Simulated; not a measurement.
# What PBE and PBE0 cost for CH2F3In

CH2F3In has 7 atoms, and is taken here with a charge of −1 and with spin multiplicity 2. A run at the PBE0-D4/def2-TZVPD level (231 basis functions) finished in 5.5 s, on 4 threads of an Arm Neoverse V2, building on an earlier run.

Neighbour distances: In–C 2.23 Å, C–F 1.34 to 1.35 Å, In–H 1.72 Å. Single points, computed with an electronic-structure code. Settings: def2-TZVPD (231 functions); unrestricted; no search from other starts; core potential; started from an earlier run. Hardware for each run: 4 threads of an Arm Neoverse V2.
- PBE-D4: 3.1 s; energy −528.79514 hartree
- r²SCAN-D4: 7.0 s; energy −529.04832 hartree
- PBE0-D4: 5.5 s; energy −528.79073 hartree

No ratio to PBE-D4 is drawn for r²SCAN-D4 or PBE0-D4, because of a start from an earlier run. The highest filled level lies above zero in at least one run, where the extra charge is then held only by the finite basis.

The PBE0-D4 run was launched with `dft run in.yaml --threads 4 --pin off --events-out ev --progress --plain --max-ram 3916MiB`.

Each time is the wall time of a single run on a host shared with other jobs, which makes it rough. The program was a development build of December 2026, and later builds may differ in speed. The results hold for the settings shown, and need not be converged.
